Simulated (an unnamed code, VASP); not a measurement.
# Timings for GaBAs2: PBE, G₀W₀@PBE and more

The system is a crystal of composition GaBAs2. A run at the G₀W₀@PBE level (4 atoms, 4×4×2 k mesh) took 9.5 min in VASP, with 1 MPI rank on an Intel Xeon.

Cell: 4 atoms, space group P-4m2, edges of 3.662, 3.662 and 5.355 Å, angles of 90°, 17.95 Å³ per atom. Single points, run with VASP 6.6.1. Settings: no spin polarisation.

| Method | Basis | k mesh | Gap (eV) | Pressure (GPa) | Largest force (eV/Å) | Wall time | Hardware | Notes |
| --- | --- | --- | --- | --- | --- | --- | --- | --- |
| PBE | PAW (As, B, Ga_d), 520 eV | 8×8×6 | 0.50 | 2.8 | 0.209 | 97 s | 1 MPI rank, Intel Xeon Platinum 8259CL (Cascade Lake) | also forces, stress and fields on a grid |
| r²SCAN | PAW (As, B, Ga_d), 520 eV | 8×8×6 | 0.77 | 0.1 | 0.002 | 5.2 min | 1 MPI rank, Intel Xeon Platinum 8259CL (Cascade Lake) | also forces, stress and fields on a grid |
| HSE06 | PAW (As, B, Ga_d), 520 eV | 4×4×2 | 1.21 | −0.1 | 0.186 | 12 min | 1 MPI rank, Intel Xeon Platinum 8375C (Ice Lake) | also forces and stress |
| HSE06 | PAW (As, B, Ga_d), 420 eV | 4×4×4 | 1.19 | −0.2 | 0.164 | 29 min | 1 MPI rank, Intel Xeon Platinum 8375C (Ice Lake) | also forces and stress |
| G₀W₀@LDA | PAW (As_GW, B_GW, Ga_d_GW), 500 eV | 4×4×2 | 0.99 | – | – | 9.7 min | 1 MPI rank, Intel Xeon | 283 bands; screening to 140 eV; PRECFOCK = Fast |
| G₀W₀@PBE | PAW (As_GW, B_GW, Ga_d_GW), 500 eV | 4×4×2 | 1.04 | – | – | 9.5 min | 1 MPI rank, Intel Xeon | 312 bands; screening to 150 eV; PRECFOCK = Fast |
| G₀W₀@r²SCAN | PAW (As_GW, B_GW, Ga_d_GW), 500 eV | 4×4×2 | 1.17 | – | – | 19 min | 1 MPI rank, AMD EPYC (Zen 3) | 108 bands; screening to 150 eV; PRECFOCK = Fast |

At the same numerical settings on the same kind of machine, r²SCAN took about 3.2 times as long as PBE. No ratio to PBE is drawn for the other higher levels, since the runs differ in hardware and settings. From PBE to r²SCAN the gap goes from 0.50 to 0.77 eV. The 0.99 eV of G₀W₀@LDA is a quasiparticle gap; its starting point has 0.40 eV. The times of r²SCAN, HSE06 (4×4×2 mesh) and HSE06 (4×4×4 mesh) include a first step with PBE, which took 83 s, 13 s and 10 s. Of the 19 min for G₀W₀@r²SCAN, the GW step itself took 7.9 min.

The cell is the same as above. Single points, run with the unnamed code. Settings: no spin polarisation.

| Method | Basis | k mesh | Gap (eV) | Pressure (GPa) | Largest force (eV/Å) | Notes |
| --- | --- | --- | --- | --- | --- | --- |
| PBE | PAW, 420 eV | 8×8×6 | 0.51 | 2.5 | 0.219 | also forces, stress and bands on a path |
| r²SCAN | PAW, 500 eV | 6×6×4 | 0.78 | 0.0 | 0.002 | also forces and stress |
| PBE0 | PAW, 420 eV | 6×6×4 | 1.81 | −0.2 | 0.136 | also forces, stress, bands on a path and fields on a grid |
| G₀W₀@PBE | PAW, 420 eV | 4×4×2 | 1.05 | – | – | 270 empty bands; screening to 140 eV; plasmon pole |

No ratio to PBE is drawn for r²SCAN, PBE0 or G₀W₀@PBE, since the runs differ in hardware or settings. The 1.05 eV of G₀W₀@PBE is a quasiparticle gap; its starting point has 0.51 eV.

Starting cell: 8 atoms, space group P-4m2, edges of 3.694, 3.694 and 10.787 Å, angles of 90°, 18.40 Å³ per atom. Relaxation of cell and atoms, run with VASP 6.6.1. Settings: plane waves to 550 eV with PAW (As, B, Ga_d); a 6×6×2 k mesh; no spin polarisation. r²SCAN took 33 min with 1 MPI rank on an Intel Xeon. Result: relaxed volume 17.95 Å³/atom, gap 0.56 eV.

The time of r²SCAN includes a first relaxation with PBE, which took 3.2 min.

Each step of the G₀W₀@PBE (VASP) run was launched with `mpirun -np 1 vasp_std > vasp.out`.

Times are wall-clock times, each measured once on a shared host, where other jobs can slow it. Gaps are read on the k mesh, which can miss the band edges. Results belong to these settings; their convergence is not shown here.
